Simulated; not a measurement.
# Timings for C4H11NOSi: HF and r²SCAN

C4H11NOSi (SMILES NC1CCOC1[SiH3]) has 18 atoms, and is taken here as neutral and with spin multiplicity 1. A run at the r²SCAN-D4/def2-SVP level (157 basis functions) took 7.8 s, on 2 threads of an Intel Xeon at 2.5 GHz (Skylake/Cascade Lake). Every run below took under ten seconds.

Neighbour distances include: Si–C 1.91 Å, C–O 1.41 to 1.42 Å, C–N 1.45 Å, C–C 1.53 to 1.55 Å. Single points, run with an electronic-structure code. Each one ran with 2 threads of an Intel Xeon at 2.5 GHz (Skylake/Cascade Lake).

| Method | Basis | Energy (hartree) | HOMO–LUMO gap (eV) | Wall time | Notes |
| --- | --- | --- | --- | --- | --- |
| r²SCAN-D4 | def2-SVP (157 functions) | −577.98712 | 6.46 | 7.8 s | no search from other starts |
| HF | STO-3G (50 functions) | −569.23729 | – | 1.2 s |  |

No ratio is drawn from the two times, since the runs differ in settings.

The r²SCAN-D4/def2-SVP run was launched with `dft run input.yaml --threads 2 --pin off --max-ram 5220MiB --events-out events.jsonl --progress --plain --runs-dir runs`.

Times are wall-clock times, each measured once on a shared host, where other jobs can slow it. The program was a development build of December 2026, and later builds may differ in speed. Unless noted, its times include a search for a lower state from other starts. Results belong to these settings; their convergence is not shown here.
